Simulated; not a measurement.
How long does CCSD(T) take for C2H8Ge2?

C2H8Ge2 has 12 atoms, and is taken here as neutral and with spin multiplicity 1. A run at the CCSD(T)/def2-SVP level (132 basis functions) finished in 11 s, on 2 threads of an Intel Xeon 6975P-C (Granite Rapids). Every run below took under a minute.

Neighbour distances: Ge–Ge 2.69 Å, Ge–C 1.92 to 2.07 Å, Ge–H 1.53 to 1.88 Å, C–H 1.10 Å. Single points, computed with an electronic-structure code. Each one ran with 2 threads of an Intel Xeon 6975P-C (Granite Rapids).

Method   Basis                       Energy (hartree)  Correlation energy (hartree)  Wall time  Notes
MP2      def2-TZVPP (270 functions)  −4231.98453       −0.87232                      6.0 s      20 frozen orbitals
CCSD(T)  def2-SVP (132 functions)    −4231.30816       −0.81449                      11 s       20 frozen orbitals

No cost ratio is given, since the runs differ in settings.

The CCSD(T)/def2-SVP run was launched with:
    dft run input.yaml --threads 2 --pin off --max-ram 4350MiB --events-out events.jsonl --progress --plain --runs-dir runs

Each time is the wall time of a single run on a shared host, where other jobs can slow it. The times of the program are those of a development build of December 2026. Unless noted, its times include a search for a lower state from other starts. The results hold for the settings shown, and need not be converged.
